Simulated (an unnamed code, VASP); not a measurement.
# The cost of calculations on NaHO3

The system is a crystal of composition NaHO3. A run at the r²SCAN level (5 atoms, 9×9×9 k mesh) finished in 2.5 min in VASP, with 1 MPI rank on an Intel Xeon Platinum 8481C (Sapphire Rapids).

Cell: 5 atoms, space group Pm-3m, edges of 3.605 Å, angles of 90°, 9.37 Å³ per atom. Single point with forces and stress, run with the unnamed code. Settings: plane waves to 420 eV with PAW; a 5×5×5 k mesh; no spin polarisation; PBE. Result: no gap, pressure −10.0 GPa.

Another cell: 5 atoms, space group Pm-3m, edges of 3.619 Å, angles of 90°, 9.48 Å³ per atom. Single point, run with VASP 6.6.1. Settings: plane waves to 660 eV with PAW (H, Na_pv, O); a 9×9×9 k mesh; no spin polarisation. r²SCAN took 2.5 min with 1 MPI rank on an Intel Xeon Platinum 8481C (Sapphire Rapids). Result: no gap, pressure −15.1 GPa.

The time of r²SCAN includes a first step with PBE, which took 33 s.

Each step of the r²SCAN run was launched with `mpirun -np 1 vasp_std > vasp.out`.

Times are wall-clock times, each measured once on a shared host, where other jobs can slow it. The unnamed code was a development build of December 2026. Results belong to these settings; their convergence is not shown here.
